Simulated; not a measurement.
CH2BrClF: results and run times by method

CH2BrClF has 6 atoms, and is taken here with a charge of −1 and with spin multiplicity 1. A run at the CCSD(T)/def2-TZVPPD level (219 basis functions) needed 35 s, on 4 threads of a virtual AMD Turin. Every run below took under a minute.

Neighbour distances: C–Br 2.45 Å, C–F 1.31 Å, C–H 1.07 Å. No bond of normal length joins Cl and CH2BrF, which come within 2.40 Å. The geometry comes from a search for a transition state. Single points, run with an electronic-structure code. Each run used 4 threads of a virtual AMD Turin.

Method     Basis                        Energy (hartree)  Correlation energy (hartree)  HOMO–LUMO gap (eV)  Wall time  Notes
BLYP-D4    def2-TZVPPD (219 functions)  −3173.66554       –                             –                   2.1 s
PBE-D4     def2-TZVPPD (219 functions)  −3172.93925       –                             –                   1.8 s
B97M-V     def2-TZVPPD (219 functions)  −3173.03029       –                             –                   6.5 s
r²SCAN-D4  def2-TZVPPD (219 functions)  −3173.54457       –                             –                   3.1 s
HF         STO-3G (39 functions)        −3135.70611       –                             –                   0.25 s
B3LYP-D4   def2-TZVPPD (219 functions)  −3173.70933       –                             –                   2.6 s
PBE0-D4    def2-TZVPPD (219 functions)  −3173.05959       –                             5.53                3.3 s
ωB97M-V    def2-TZVPPD (219 functions)  −3173.43406       –                             –                   6.5 s
B2PLYP     def2-TZVPPD (219 functions)  −3173.04879       –                             –                   5.5 s      16 frozen orbitals
MP2        def2-QZVPPD (372 functions)  −3171.84555       −1.28088                      –                   15 s       16 frozen orbitals
RPA@PBE    def2-TZVPPD (219 functions)  −3171.86220       −1.42850                      –                   3.5 s      16 frozen orbitals
CCSD(T)    def2-TZVPPD (219 functions)  −3171.47397       −0.97578                      –                   35 s       16 frozen orbitals

At the same numerical settings on the same kind of machine, B2PLYP/def2-TZVPPD took about 3.1 times as long as PBE-D4/def2-TZVPPD, RPA@PBE/def2-TZVPPD about 2.0 times and CCSD(T)/def2-TZVPPD about 20 times. No ratio to PBE-D4/def2-TZVPPD is drawn for MP2/def2-QZVPPD, since the runs differ in settings.

The CCSD(T)/def2-TZVPPD run was launched with:
    dft run in.yaml --threads 4 --pin off --events-out ev --progress --plain --max-ram 9574MiB

Times are wall-clock times, each measured once on a host shared with other jobs, which makes it rough. The program was a development build of December 2026, and later builds may differ in speed. Unless noted, its times include a search for a lower state from other starts. The results hold for the settings shown, and need not be converged.
